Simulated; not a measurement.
# Timings for B3SnSi2: PBE and r²SCAN

The system is a crystal of composition B3SnSi2. A run at the r²SCAN level (6 atoms, 12×12×12 k mesh) finished in 2.8 min, on 1 thread of an Intel Xeon at 2.5 GHz (Skylake/Cascade Lake). Every run below took under ten minutes.

Cell: 6 atoms, space group Imm2, edges of 5.535 Å, angles of 143.8°, 72.2° and 119.9°, 14.22 Å³ per atom. Single points with forces and stress, computed with an electronic-structure code. Settings: a 12×12×12 k mesh; no spin polarisation. Hardware for each run: 1 thread of an Intel Xeon at 2.5 GHz (Skylake/Cascade Lake).
- PBE (plane waves to 420 eV with PAW; also bands on a path, DOS, Bader charges, populations and fields on a grid): 8.3 min; no gap, pressure 0.0 GPa, largest force 0.004 eV/Å
- r²SCAN (plane waves to 500 eV with PAW): 2.8 min; no gap, pressure −1.2 GPa, largest force 0.085 eV/Å

No cost ratio is given, since the runs differ in settings.

The r²SCAN run was launched with `dft run input.yaml --threads 1 --pin off --max-ram 2560MiB --backend cpu --events-out ev --progress --plain --runs-dir out`.

Each time is the wall time of a single run on a host shared with other jobs, which makes it rough. The times of the program are those of a development build of December 2026. Results belong to these settings; their convergence is not shown here.
